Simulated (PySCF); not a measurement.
# C5H6Ge: results and run times by method

C5H6Ge (SMILES C#[C][GeH2][C]#CC) has 12 atoms, and is taken here as neutral and with spin multiplicity 1. A TDDFT calculation at the PBE0/def2-SVPD level (186 basis functions) needed 17 s in PySCF, on 1 thread of an Arm Neoverse V2. Every run below took under a minute.

Neighbour distances: Ge–C 1.89 to 1.90 Å, C–C 1.20 to 1.45 Å, Ge–H 1.50 Å, C–H 1.05 to 1.09 Å. TDDFT calculations with polarisability, computed with PySCF 2.14.0 (with in-house routines). Settings: density fitting. Hardware for each run: 1 thread of an Arm Neoverse V2.
- HCTH407 (STO-3G, 49 functions; 1 singlet; Tamm–Dancoff): 4.3 s; lowest singlet excitation 7.35 eV, HOMO–LUMO gap 7.27 eV
- PBE0 (def2-SVPD, 186 functions; 6 singlets and 2 triplets): 17 s; lowest singlet excitation 6.11 eV, HOMO–LUMO gap 7.78 eV

No cost ratio is given, since the runs differ in settings.

Times are wall-clock times, each measured once on a host shared with other jobs, which makes it rough. Results belong to these settings; their convergence is not shown here.
